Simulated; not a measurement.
# The cost of calculations on LiMg

The system is a periodic cell of composition LiMg. A run at the HSE06 level (4 atoms, 8×8×6 k mesh) needed 17 min, on 2 threads of an Intel Xeon Platinum 8375C (Ice Lake).

Cell: 4 atoms, edges of 5.703, 5.703 and 4.876 Å, angles of 115.5°, 115.5° and 35.2°, 20.40 Å³ per atom. Single points with forces, stress, bands on a path, DOS and populations, run with an electronic-structure code. Settings: no spin polarisation.

| Method | Basis | k mesh | Gap (eV) | Pressure (GPa) | Largest force (eV/Å) | Wall time | Hardware | Notes |
| --- | --- | --- | --- | --- | --- | --- | --- | --- |
| PBE | PAW, 420 eV | 14×14×10 | none | 0.0 | 0.000 | 2.7 min | 1 thread, Arm Neoverse V1 | also Bader charges |
| r²SCAN | PAW, 500 eV | 14×14×10 | none | 0.0 | 0.009 | 5.0 min | 1 thread, Arm Neoverse V1 | also Bader charges and fields on a grid |
| HSE06 | PAW, 420 eV | 8×8×6 | none | 0.1 | 0.034 | 17 min | 2 threads, Intel Xeon Platinum 8375C (Ice Lake) | also fields on a grid |

No ratio to PBE is drawn for r²SCAN or HSE06, since the runs differ in hardware or settings.

Starting cell: 4 atoms, edges of 5.695, 5.695 and 4.899 Å, angles of 115.3°, 115.3° and 34.5°, 20.11 Å³ per atom. Relaxations of cell and atoms, run with an electronic-structure code. Settings: a 14×14×10 k mesh; no spin polarisation.

| Method | Basis | Relaxed volume (Å³/atom) | Gap (eV) | Wall time | Hardware | Notes |
| --- | --- | --- | --- | --- | --- | --- |
| PBE | PAW, 420 eV | 20.40 | none | 3.8 min | 1 thread, Intel Xeon Platinum 8375C (Ice Lake) |  |
| r²SCAN | PAW, 500 eV | 20.40 | none | 7.2 min | 1 thread, Arm Neoverse V1 | also fields on a grid |

No cost ratio is given, since the runs differ in hardware and settings.

The HSE06 run was launched with `dft run input.yaml --threads 2 --pin off --max-ram 5120MiB --backend cpu --events-out ev --progress --plain --runs-dir out`.

Times are wall-clock times, each measured once on a host shared with other jobs, which makes it rough. The times of the program are those of a development build of December 2026. The results hold for the settings shown, and need not be converged.
